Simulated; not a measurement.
# Timings for Si11AsN16H: PBE, HSE06 and more

The system is a supercell of composition Si11AsN16H with a charge of −1 per cell. A run at the HSE06 level (29 atoms, 1×1×1 shifted k mesh) finished in 26 s, on 8 threads of an Arm Neoverse V2, building on an earlier run. Every run below took under a minute.

Cell: 29 atoms, edges of 7.663, 7.663 and 5.852 Å, angles of 90°, 90° and 120°, 10.26 Å³ per atom. Single points with forces, run with an electronic-structure code. Settings: a 1×1×1 shifted k mesh; spin-polarised; total moment held. Each one ran with 8 threads of an Arm Neoverse V2.

| Method | Basis | Gap (eV) | Largest force (eV/Å) | Net moment (μB) | Wall time | Notes |
| --- | --- | --- | --- | --- | --- | --- |
| PBE | PAW (an earlier set), 550 eV | 0.76 | 0.015 | 1.00 | 3.9 s |  |
| r²SCAN | PAW (an earlier set), 500 eV | 1.36 | 0.284 | 1.00 | 8.1 s |  |
| HSE06 | PAW (an earlier set), 420 eV | 2.16 | 0.362 | 1.00 | 26 s | started from an earlier run; also populations, field gradients and analysis of states |

No ratio to PBE is drawn for r²SCAN or HSE06, since the runs differ in settings.

The HSE06 run was launched with `dft run input.yaml --threads 8 --pin off --max-ram 18841MiB --backend cpu --events-out ev --progress --plain --runs-dir out`.

Times are wall-clock times, each measured once on a host shared with other jobs, which makes it rough. The program was a development build of December 2026, and later builds may differ in speed. With spin, its times can include a search for a lower state. Gaps lie between the cell's highest filled and lowest empty level on the k mesh. The 1×1×1 mesh is coarse, and a denser one would cost more. Results belong to these settings; their convergence is not shown here.
